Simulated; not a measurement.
# ZnAlSiH3F at 2 levels of theory: results, times and hardware

ZnAlSiH3F has 7 atoms, and is taken here with a charge of +1 and with spin multiplicity 1. A run at the r²SCAN-D4/def2-SVP level (96 basis functions) took 5.7 s, on 1 thread of an Intel Xeon at 2.5 GHz (Skylake/Cascade Lake).

Neighbour distances: Zn–Si 2.41 Å, Al–F 1.68 Å, Si–H 1.51 Å, Al–H 1.52 to 1.54 Å. No bond of normal length joins AlH2F and ZnSiH, which come within 2.52 Å. Single points, computed with an electronic-structure code. Each run used 1 thread of an Intel Xeon at 2.5 GHz (Skylake/Cascade Lake).
- r²SCAN-D4 (def2-SVP, 96 functions; no search from other starts): 5.7 s; energy −2412.07092 hartree, HOMO–LUMO gap 2.28 eV
- HF (STO-3G, 44 functions): 6.0 s; energy −2381.50525 hartree

No cost ratio is given, since the runs differ in settings.

The r²SCAN-D4/def2-SVP run was launched with `dft run input.yaml --threads 1 --pin off --max-ram 2610MiB --events-out events.jsonl --progress --plain --runs-dir runs`.

Each time is the wall time of a single run on a host shared with other jobs, which makes it rough. The times of the program are those of a development build of December 2026. Unless noted, its times include a search for a lower state from other starts. Results belong to these settings; their convergence is not shown here.
